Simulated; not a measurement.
# What PBE and r²SCAN cost for CdSb2O4

The system is a crystal of composition CdSb2O4. A run at the r²SCAN level (7 atoms, 8×8×6 k mesh) finished in 35 s, on 1 thread of an Intel Xeon 6975P-C (Granite Rapids). Every run below took under five minutes.

Cell: 7 atoms, space group C2/m, edges of 5.852, 5.852 and 6.825 Å, angles of 112.2°, 112.2° and 33.9°, 17.12 Å³ per atom. Single points with forces and stress, run with an electronic-structure code. Settings: an 8×8×6 k mesh; no spin polarisation. Hardware for each run: 1 thread of an Intel Xeon 6975P-C (Granite Rapids).

| Method | Basis | Gap (eV) | Pressure (GPa) | Largest force (eV/Å) | Wall time | Notes |
| --- | --- | --- | --- | --- | --- | --- |
| PBE | PAW, 420 eV | 2.10 | 0.0 | 0.011 | 2.2 min | also bands on a path, DOS, Bader charges, populations and fields on a grid |
| r²SCAN | PAW, 500 eV | 2.49 | −4.2 | 0.582 | 35 s |  |

No cost ratio is given, since the runs differ in settings.

The r²SCAN run was launched with `dft run input.yaml --threads 1 --pin off --max-ram 2560MiB --backend cpu --events-out ev --progress --plain --runs-dir out`.

Times are wall-clock times, each measured once on a host shared with other jobs, which makes it rough. The times of the program are those of a development build of December 2026. Gaps are read on the k mesh, which can miss the band edges. The results hold for the settings shown, and need not be converged.
